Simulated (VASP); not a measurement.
# Zr3Ge at 2 levels of theory: results, times and hardware

The system is a crystal of composition Zr3Ge. A relaxation of cell and atoms at the r²SCAN level (4 atoms, 5×5×5 k mesh) took 12 min in VASP, with 1 MPI rank on an AMD EPYC 7R13 (Zen 3).

Starting cell: 4 atoms, space group Pm-3m, edges of 3.962 Å, angles of 90°, 15.55 Å³ per atom. Relaxations of cell and atoms, run with VASP 6.6.1. Settings: plane waves to 600 eV with PAW (Ge_d, Zr_sv); a 5×5×5 k mesh; no spin polarisation. Each one ran with 1 MPI rank on an AMD EPYC 7R13 (Zen 3).

| Method | Relaxed volume (Å³/atom) | Gap (eV) | Wall time |
| --- | --- | --- | --- |
| LDA | 19.14 | none | 76 s |
| r²SCAN | 20.45 | none | 12 min |

No ratio is drawn from the two times, since the runs differ in settings. The cell relaxes to 20.45 Å³ per atom with r²SCAN, against 19.14 with LDA. The time of r²SCAN includes a first step with PBE, which took 16 s. A busy host probably lengthened the runs of LDA and r²SCAN.

Each step of the r²SCAN run was launched with `mpirun -np 1 vasp_std > vasp.out`.

Each time is the wall time of a single run on a shared host, where other jobs can slow it. The results hold for the settings shown, and need not be converged.
